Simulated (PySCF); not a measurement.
# How long does PBE0 take for C7H9O2P?

C7H9O2P (SMILES CC1CP1(=O)c1ccco1) has 19 atoms, and is taken here as neutral and with spin multiplicity 1. An NMR calculation at the PBE0/pcSseg-1 level (222 basis functions) needed 42 s in PySCF, on 1 thread of an Intel Xeon Platinum 8488C (Sapphire Rapids). Every run below took under a minute.

Neighbour distances include: P–O 1.49 Å, C–P 1.79 to 1.80 Å, C–O 1.35 to 1.36 Å, C–C 1.36 to 1.56 Å. NMR calculations, computed with PySCF 2.14.0 (with in-house routines). Settings: pcSseg-1 (222 functions); density fitting. Each run used 1 thread of an Intel Xeon Platinum 8488C (Sapphire Rapids).

| Method | Mean C shielding (ppm) | Mean H shielding (ppm) | HOMO–LUMO gap (eV) | Wall time | Notes |
| --- | --- | --- | --- | --- | --- |
| PBE0 | 97.7 | 27.69 | 6.12 | 42 s | continuum solvent, chloroform |
| WP04 | 84.5 | 28.23 | 5.11 | 42 s |  |

No cost ratio is given, since the runs differ in settings.

Times are wall-clock times, each measured once on a shared host, where other jobs can slow it. The results hold for the settings shown, and need not be converged.
